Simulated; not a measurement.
How long does r²SCAN take for CH7CuSi2?

CH7CuSi2 has 11 atoms, and is taken here as neutral and with spin multiplicity 1. A run at the r²SCAN-D4/def2-SVP level (116 basis functions) finished in 3.3 s, on 2 threads of an Arm Neoverse V1.

Neighbour distances include: Cu–Si 2.92 Å, Si–Si 2.25 Å, Si–C 1.93 Å, Cu–H 1.54 to 1.55 Å. Single points, run with an electronic-structure code. Each run used 2 threads of an Arm Neoverse V1.

Method     Basis                     Energy (hartree)  Wall time  Notes
r²SCAN-D4  def2-SVP (116 functions)  −2261.12528       3.3 s      no search from other starts
HF         STO-3G (48 functions)     −2232.85289       1.5 s

No cost ratio is given, since the runs differ in settings.

The r²SCAN-D4/def2-SVP run was launched with:
    dft run input.yaml --threads 2 --pin off --max-ram 4350MiB --events-out events.jsonl --progress --plain --runs-dir runs

Each time is the wall time of a single run on a host shared with other jobs, which makes it rough. The program was a development build of December 2026, and later builds may differ in speed. Unless noted, its times include a search for a lower state from other starts. The results hold for the settings shown, and need not be converged.
